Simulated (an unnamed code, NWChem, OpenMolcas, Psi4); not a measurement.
# C3H7Br at 14 levels of theory: results, times and hardware

C3H7Br (SMILES CCCBr) has 11 atoms, and is taken here as neutral and with spin multiplicity 3, which need not be its ground state. A run at the CCSD(T)/def2-SVP level (109 basis functions) finished in 4.5 min in the unnamed code, on 1 thread of an AMD EPYC 9R14 (Zen 4). Every run below took under ten minutes.

Neighbour distances: C–Br 1.95 Å, C–C 1.51 to 1.52 Å, C–H 1.09 to 1.10 Å. Single points, run with the unnamed code. Settings: def2-SVP (109 functions); unrestricted. Hardware for each run: 1 thread of an AMD EPYC 9R14 (Zen 4).

| Method | Energy (hartree) | Correlation energy (hartree) | Wall time | Notes |
| --- | --- | --- | --- | --- |
| PBE | −2691.52191 | – | 18 s |  |
| revPBE | −2691.82356 | – | 21 s |  |
| r²SCAN | −2691.99401 | – | 44 s |  |
| HF | −2689.48990 | – | 16 s |  |
| B3LYP | −2692.10849 | – | 37 s |  |
| HSE06 | −2691.63295 | – | 42 s |  |
| PBE0 | −2691.63589 | – | 38 s |  |
| B2PLYP | −2691.52576 | – | 35 s | 12 frozen orbitals |
| MP2 | −2690.13827 | −0.64837 | 14 s | 12 frozen orbitals |
| RPA@PBE | −2690.51213 | −1.06908 | 47 s | 12 frozen orbitals |
| CCSD(T) | −2690.20590 | −0.71600 | 4.5 min | 12 frozen orbitals |

No ratio to PBE is drawn for the higher levels, because of different settings or searches for a lower state. MP2 gives 91 % of the correlation energy of CCSD(T).

The geometry is the same as above. Single points, run with Psi4 1.11. Settings: def2-SVP (109 functions); unrestricted.

| Method | Energy (hartree) | Correlation energy (hartree) | Dipole (D) | Notes |
| --- | --- | --- | --- | --- |
| PBE | −2691.52191 | – | 0.51 | also forces |
| r²SCAN | −2691.99399 | – | 0.49 |  |
| HF | −2689.48990 | – | 0.06 | also forces |
| HSE06 | −2691.62626 | – | 0.27 | also forces |
| DSD-PBEP86 | −2690.92554 | – | – | 12 frozen orbitals; density fitting for correlation |
| MP2 | −2690.13827 | −0.64837 | – | 12 frozen orbitals |
| MP3 | −2690.17759 | −0.68769 | – | 12 frozen orbitals |

No ratio to PBE is drawn for the higher levels, since the runs differ in hardware and settings.

The geometry is the same as above. Single points, computed with OpenMolcas 26.06. Settings: def2-SVP (109 functions); unrestricted. Each one ran with 1 thread of an Arm Neoverse N1.

| Method | Energy (hartree) | Dipole (D) |
| --- | --- | --- |
| PBE | −2691.52191 | 0.51 |
| r²SCAN | −2691.99405 | 0.49 |
| HF | −2689.48990 | 0.06 |
| PBE0 | −2691.63589 | 0.26 |

The geometry is the same as above. Single points, run with NWChem 7.3.0. Settings: def2-SVP (109 functions); unrestricted.

| Method | Energy (hartree) | Correlation energy (hartree) | Dipole (D) | Notes |
| --- | --- | --- | --- | --- |
| M06-L | −2691.97018 | – | 0.49 |  |
| HF | −2689.48990 | – | 0.06 |  |
| PBE0 | −2691.63589 | – | 0.26 |  |
| B2PLYP | −2691.52576 | – | – | 12 frozen orbitals |
| MP2 | −2690.13827 | −0.64837 | – | 12 frozen orbitals |

At the same numerical settings on the same kind of machine, PBE0 took about as long as M06-L. No ratio to M06-L is drawn for B2PLYP or MP2, since the runs differ in hardware or settings.

The CCSD(T) run was launched with `dft run run.yaml --threads 1 --pin off --max-ram 3480MiB --events-out events.jsonl --progress --plain --runs-dir runs`.

Each time is the wall time of a single run on a host shared with other jobs, which makes it rough. The unnamed code was a development build of December 2026, and later builds may differ in speed. Unless noted, its times include a search for a lower state from other starts. The results hold for the settings shown, and need not be converged.
